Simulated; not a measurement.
# C18H15N5: results and run times by method

C18H15N5 (SMILES CN(C)c1ccc(-c2ccc(-c3ccc(C#N)nc3)nc2)nc1) has 38 atoms, and is taken here as neutral and with spin multiplicity 1. A run at the PBE0-D4/def2-TZVP level (803 basis functions) took 8.0 s, on one NVIDIA H100 GPU and 2 threads of an AMD EPYC 7R13 (Zen 3), building on an earlier run. Every run below took under ten seconds.

Neighbour distances: C–N 1.16 to 1.45 Å, C–C 1.39 to 1.48 Å, C–H 1.09 to 1.11 Å. Single points, run with an electronic-structure code. Settings: def2-TZVP (803 functions); no search from other starts; density fitting; started from an earlier run. Each run used one NVIDIA H100 GPU and 2 threads of an AMD EPYC 7R13 (Zen 3).
- PBE-D4 (also forces): 6.5 s; energy −967.88879 hartree, HOMO–LUMO gap 2.13 eV, dipole 13.88 D
- r²SCAN-D4 (also forces): 7.0 s; energy −968.50314 hartree, HOMO–LUMO gap 2.31 eV, dipole 13.89 D
- PBE0-D4: 8.0 s; energy −967.93208 hartree, HOMO–LUMO gap 3.61 eV

No ratio to PBE-D4 is drawn for r²SCAN-D4 or PBE0-D4, because of different settings or a start from an earlier run.

The PBE0-D4 run was launched with `dft run in.yaml --threads 2 --pin off --events-out ev --progress --plain --max-ram 32768MiB --backend cuda --devices 0, --max-vram 18GiB`.

Times are wall-clock times, each measured once on a host shared with other jobs, which makes it rough. Other jobs may have used the GPU too. The program was a development build of December 2026, and later builds may differ in speed. Results belong to these settings; their convergence is not shown here.
